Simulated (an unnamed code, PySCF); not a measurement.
# Timings for C4H3NO3: HCTH407, PBE0 and more

C4H3NO3 (SMILES O=C(O)c1cnoc1) has 11 atoms, and is taken here as neutral and with spin multiplicity 1. An NMR calculation at the PBE0/pcSseg-1 level (151 basis functions) finished in 13 s in PySCF, on 1 thread of an AMD EPYC 7B13 (Zen 3).

Neighbour distances include: N–O 1.35 Å, C–O 1.20 to 1.34 Å, C–N 1.30 Å, C–C 1.37 to 1.47 Å. NMR calculations, run with PySCF 2.14.0 (with in-house routines). Settings: pcSseg-1 (151 functions); density fitting. Each one ran with 1 thread of an AMD EPYC 7B13 (Zen 3).
- HCTH407: 31 s; mean C shielding 38.1 ppm, mean H shielding 23.80 ppm, HOMO–LUMO gap 4.41 eV
- LC-ωPBE (continuum solvent, dichloromethane): 15 s; mean C shielding 30.9 ppm, mean H shielding 23.11 ppm, HOMO–LUMO gap 11.87 eV
- PBE0 (also field gradients): 13 s; mean C shielding 33.8 ppm, mean H shielding 23.61 ppm, HOMO–LUMO gap 6.85 eV

No ratio to HCTH407 is drawn for LC-ωPBE or PBE0, since the runs differ in settings.

Neighbour distances include: N–O 1.35 Å, C–O 1.20 to 1.34 Å, C–N 1.30 Å, C–C 1.37 to 1.47 Å. Single point, computed with the unnamed code. Settings: def2-SVP (127 functions); no search from other starts. r²SCAN-D4 result: energy −434.06813 hartree.

The r²SCAN-D4/def2-SVP run was launched with `dft run input.yaml --threads 2 --pin off --max-ram 4350MiB --events-out events.jsonl --progress --plain --runs-dir runs`.

Each time is the wall time of a single run on a shared host, where other jobs can slow it. The unnamed code was a development build of December 2026. The results hold for the settings shown, and need not be converged.
